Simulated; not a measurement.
# What PBE and CCSD(T) cost for MoN

MoN has 2 atoms, and is taken here as neutral and with spin multiplicity 4, which need not be its ground state. A run at the CCSD(T)/def2-QZVPP level (138 basis functions) finished in 30 s, on one NVIDIA H100 GPU and 2 threads of an AMD EPYC 7R13 (Zen 3).

Neighbour distances: Mo–N 1.60 Å. Single points, computed with an electronic-structure code. Settings: unrestricted; core potential.

| Method | Basis | Energy (hartree) | Correlation energy (hartree) | Wall time | Hardware | Notes |
| --- | --- | --- | --- | --- | --- | --- |
| BLYP | def2-QZVPP (138 functions) | −122.89436 | – | 5.5 s | 1 × NVIDIA H100 + 2 threads, AMD EPYC 7R13 (Zen 3) |  |
| PBE | def2-QZVPP (138 functions) | −122.88996 | – | 5.5 s | 1 × NVIDIA H100 + 2 threads, AMD EPYC 7R13 (Zen 3) |  |
| B97M-V | def2-QZVPP (138 functions) | −122.90592 | – | 11 s | 1 × NVIDIA H100 + 2 threads, AMD EPYC 7R13 (Zen 3) |  |
| r²SCAN | def2-QZVPP (138 functions) | −122.92480 | – | 4.7 s | 1 × NVIDIA H100 + 2 threads, AMD EPYC 7R13 (Zen 3) |  |
| HF | def2-QZVPP (138 functions) | −121.97154 | – | 7.5 s | 1 thread, AMD EPYC 7R13 (Zen 3) |  |
| B3LYP | def2-QZVPP (138 functions) | −122.93527 | – | 5.0 s | 1 × NVIDIA H100 + 2 threads, AMD EPYC 7R13 (Zen 3) |  |
| PBE0 | def2-QZVPP (138 functions) | −122.83922 | – | 5.5 s | 1 × NVIDIA H100 + 2 threads, AMD EPYC 7R13 (Zen 3) |  |
| ωB97M-V | def2-QZVPP (138 functions) | −122.79415 | – | 11 s | 1 × NVIDIA H100 + 2 threads, AMD EPYC 7R13 (Zen 3) |  |
| B2PLYP | def2-QZVPP (138 functions) | −122.71339 | – | 17 s | 1 × NVIDIA H100 + 2 threads, AMD EPYC 7R13 (Zen 3) | 5 frozen orbitals |
| RPA@PBE | def2-SVP (45 functions) | −122.30443 | −0.47256 | 2.0 s | 1 thread, Arm Neoverse V1 | 5 frozen orbitals |
| CCSD(T) | def2-QZVPP (138 functions) | −122.37070 | −0.39916 | 30 s | 1 × NVIDIA H100 + 2 threads, AMD EPYC 7R13 (Zen 3) | 5 frozen orbitals |
| CCSDT(Q) | def2-SVP (45 functions) | −122.19431 | −0.31876 | 36 s | 1 thread, Arm Neoverse V1 | 5 frozen orbitals |

No ratio to PBE/def2-QZVPP is drawn for the higher levels, because of different hardware or settings or searches for a lower state. ⟨S²⟩ of the unrestricted determinant reaches 4.49, against 3.75 for a pure spin state. The T1 diagnostic reaches 0.087, so coupled cluster is less dependable here than usual.

The CCSD(T)/def2-QZVPP run was launched with `dft run in.yaml --threads 2 --pin off --events-out ev --progress --plain --max-ram 24576MiB --backend cuda --devices 0, --max-vram 18GiB`.

Times are wall-clock times, each measured once on a host shared with other jobs, which makes it rough. Other jobs may have used the GPU too. The program was a development build of December 2026, and later builds may differ in speed. Unless noted, its times include a search for a lower state from other starts. The results hold for the settings shown, and need not be converged.
